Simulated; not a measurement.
The cost of calculations on CH2Te

CH2Te (SMILES C=[Te]) has 4 atoms, and is taken here as neutral and with spin multiplicity 3, which need not be its ground state. A run at the CCSD(T)/def2-TZVPP level (109 basis functions) finished in 26 s, on 1 thread of an Intel Xeon 6975P-C (Granite Rapids).

Neighbour distances: C–Te 2.04 Å, C–H 1.09 Å. Single points, computed with an electronic-structure code. Settings: unrestricted; core potential. Hardware for each run: 1 thread of an Intel Xeon 6975P-C (Granite Rapids).

Method   Basis                       Energy (hartree)  Correlation energy (hartree)  Dipole (D)  Wall time  Notes
PBE0     def2-TZVPD (114 functions)  −307.22292        –                             0.13        3.6 s      also forces
CCSD(T)  def2-TZVPP (109 functions)  −306.59114        −0.59814                      –           26 s       5 frozen orbitals

No cost ratio is given, since the runs differ in settings.

The CCSD(T)/def2-TZVPP run was launched with:
    dft run input.yaml --threads 1 --pin off --max-ram 2610MiB --events-out events.jsonl --progress --plain --runs-dir runs

Times are wall-clock times, each measured once on a shared host, where other jobs can slow it. The program was a development build of December 2026, and later builds may differ in speed. Unless noted, its times include a search for a lower state from other starts. The results hold for the settings shown, and need not be converged.
